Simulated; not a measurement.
# C4H11NSi at 12 levels of theory: results, times and hardware

C4H11NSi (SMILES C=CCN(C)[SiH3]) has 17 atoms, and is taken here as neutral and with spin multiplicity 1. A run at the CCSD(T)/def2-SVP level (143 basis functions) finished in 28 s, on 4 threads of an Arm Neoverse V1. Every run below took under a minute.

Neighbour distances include: Si–N 1.72 Å, C–N 1.45 Å, C–C 1.32 to 1.50 Å, Si–H 1.49 to 1.50 Å. Single points, computed with an electronic-structure code. Each one ran with 4 threads of an Arm Neoverse V1.

| Method | Basis | Energy (hartree) | Correlation energy (hartree) | HOMO–LUMO gap (eV) | Dipole (D) | Wall time | Notes |
| --- | --- | --- | --- | --- | --- | --- | --- |
| LDA | def2-TZVPP (351 functions) | −500.23105 | – | 4.02 | – | 2.9 s |  |
| BLYP-D4 | def2-TZVPP (351 functions) | −503.26950 | – | 4.22 | – | 4.6 s |  |
| B97M-V | def2-TZVPP (351 functions) | −503.27638 | – | 4.87 | – | 21 s |  |
| r²SCAN-D4 | def2-TZVPP (351 functions) | −503.19759 | – | 4.67 | 0.87 | 11 s | also forces |
| HF | x2c-TZVPPall (351 functions) | −502.01918 | – | – | 0.84 | 31 s | unrestricted; also forces |
| HSE06-D4 | def2-TZVPP (351 functions) | −502.95961 | – | 5.71 | – | 7.5 s |  |
| PBE0-D4 | def2-TZVPP (351 functions) | −502.98011 | – | 6.50 | – | 7.5 s |  |
| r²SCAN0-D4 | def2-TZVPP (351 functions) | −503.17513 | – | 6.82 | – | 12 s |  |
| PBE-QIDH | def2-TZVPP (351 functions) | −502.85548 | – | – | – | 15 s | 10 frozen orbitals |
| MP2 | def2-TZVPP (351 functions) | −502.34336 | −1.01340 | – | – | 10 s | 10 frozen orbitals |
| RPA@PBE | def2-TZVPP (351 functions) | −502.98633 | −1.72339 | – | – | 15 s | 10 frozen orbitals |
| CCSD(T) | def2-SVP (143 functions) | −501.92157 | −0.93097 | – | – | 28 s | 10 frozen orbitals |

At the same numerical settings on the same kind of machine, PBE-QIDH/def2-TZVPP took about 5.2 times as long as LDA/def2-TZVPP, MP2/def2-TZVPP about 3.5 times and RPA@PBE/def2-TZVPP about 5.3 times. No ratio to LDA/def2-TZVPP is drawn for r²SCAN-D4/def2-TZVPP or CCSD(T)/def2-SVP, since the runs differ in settings.

The CCSD(T)/def2-SVP run was launched with `dft run in.yaml --threads 4 --pin off --events-out ev --progress --plain --max-ram 11315MiB`.

Each time is the wall time of a single run on a host shared with other jobs, which makes it rough. The program was a development build of December 2026, and later builds may differ in speed. Unless noted, its times include a search for a lower state from other starts. Results belong to these settings; their convergence is not shown here.
